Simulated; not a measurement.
# GeSi2H2F: results and run times by method

GeSi2H2F has 6 atoms, and is taken here as neutral and with spin multiplicity 2. A run at the r²SCAN-D4/def2-SVP level (92 basis functions) finished in 3.6 s, on 2 threads of an Intel Xeon Platinum 8375C (Ice Lake). Every run below took under ten seconds.

Neighbour distances: Ge–Si 2.30 to 2.41 Å, Si–F 1.71 Å. No bond of normal length joins GeSi2F, H and H, which come within 0.81 Å. Single points, computed with an electronic-structure code. Settings: unrestricted. Hardware for each run: 2 threads of an Intel Xeon Platinum 8375C (Ice Lake).

| Method | Basis | Energy (hartree) | Wall time | Notes |
| --- | --- | --- | --- | --- |
| r²SCAN-D4 | def2-SVP (92 functions) | −2756.31262 | 3.6 s | no search from other starts |
| HF | STO-3G (43 functions) | −2721.94769 | 3.6 s |  |

No ratio is drawn from the two times, since the runs differ in settings. ⟨S²⟩ of the unrestricted determinant reaches 1.34, against 0.75 for a pure spin state.

The r²SCAN-D4/def2-SVP run was launched with `dft run input.yaml --threads 2 --pin off --max-ram 4350MiB --events-out events.jsonl --progress --plain --runs-dir runs`.

Times are wall-clock times, each measured once on a shared host, where other jobs can slow it. The times of the program are those of a development build of December 2026. Unless noted, its times include a search for a lower state from other starts. Results belong to these settings; their convergence is not shown here.
